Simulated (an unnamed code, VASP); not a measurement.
The cost of calculations on ZnP2Te

The system is a crystal of composition ZnP2Te. A relaxation of cell and atoms at the r²SCAN+rVV10 level (8 atoms, 6×6×6 k mesh) needed 74 min in VASP, with 1 MPI rank on an Intel Xeon (Emerald Rapids).

Starting cell: 8 atoms, space group I4_1/amd, edges of 6.485 Å, angles of 131.3°, 131.3° and 71.4°, 18.84 Å³ per atom. Relaxation of cell and atoms, run with VASP 6.6.1. Settings: plane waves to 550 eV with PAW (P, Te, Zn); a 6×6×6 k mesh; no spin polarisation. r²SCAN+rVV10 took 74 min with 1 MPI rank on an Intel Xeon (Emerald Rapids). Result: relaxed volume 19.22 Å³/atom, no gap.

The time of r²SCAN+rVV10 includes a first relaxation with PBE, which took 9.3 min.

Starting cell: 8 atoms, space group I4_1/amd, edges of 7.657 Å, angles of 135.2°, 135.2° and 65.3°, 27.49 Å³ per atom. Relaxation of cell and atoms, computed with the unnamed code. Settings: plane waves to 420 eV with PAW; a 6×6×6 k mesh; no spin polarisation; PBEsol. Result: relaxed volume 18.84 Å³/atom, no gap.

Each step of the r²SCAN+rVV10 run was launched with:
    mpirun -np 1 vasp_std > vasp.out

Times are wall-clock times, each measured once on a shared host, where other jobs can slow it. The unnamed code was a development build of December 2026. The results hold for the settings shown, and need not be converged.
